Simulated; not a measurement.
# Sr8Sn7O24: results and run times by method

The system is a supercell of composition Sr8Sn7O24 with a charge of −1 per cell. A run at the HSE06 level (39 atoms, 1×1×1 shifted k mesh) finished in 2.7 min, on one NVIDIA H100 GPU and 2 threads of an AMD EPYC 7R13 (Zen 3). Every run below took under five minutes.

Cell: 39 atoms, edges of 8.117 Å, angles of 90°, 13.71 Å³ per atom. Single point with forces, populations and analysis of states, run with an electronic-structure code. Settings: plane waves to 420 eV with PAW; a 1×1×1 shifted k mesh; spin-polarised; symmetry off. HSE06 took 2.7 min on one NVIDIA H100 GPU and 2 threads of an AMD EPYC 7R13 (Zen 3). Result: gap 0.57 eV, largest force 0.626 eV/Å, net moment 3.00 μB.

At one k point in this cell, the results of HSE06 may be off. The forces show that the atoms are well away from equilibrium.

Starting cell: 39 atoms, edges of 8.117 Å, angles of 90°, 13.71 Å³ per atom. Its atoms' positions may differ from those above. Relaxation of the atoms, computed with an electronic-structure code. Further output: populations. Settings: plane waves to 420 eV with PAW; a 1×1×1 shifted k mesh; spin-polarised; symmetry off. PBEsol took 93 s on one NVIDIA H100 GPU and 2 threads of an AMD EPYC 7R13 (Zen 3). Result: gap 0.05 eV, net moment 3.00 μB.

The HSE06 run was launched with `dft run in.yaml --threads 2 --pin off --max-ram 20900MiB --runs-dir r --events-out ev --progress --plain --backend cuda --devices 0, --max-vram 18GiB`.

Each time is the wall time of a single run on a shared host, where other jobs can slow it. Other jobs may have used the GPU too. The times of the program are those of a development build of December 2026. With spin, its times can include a search for a lower state. Gaps lie between the cell's highest filled and lowest empty level on the k mesh. The 1×1×1 mesh is coarse, and a denser one would cost more. The results hold for the settings shown, and need not be converged.
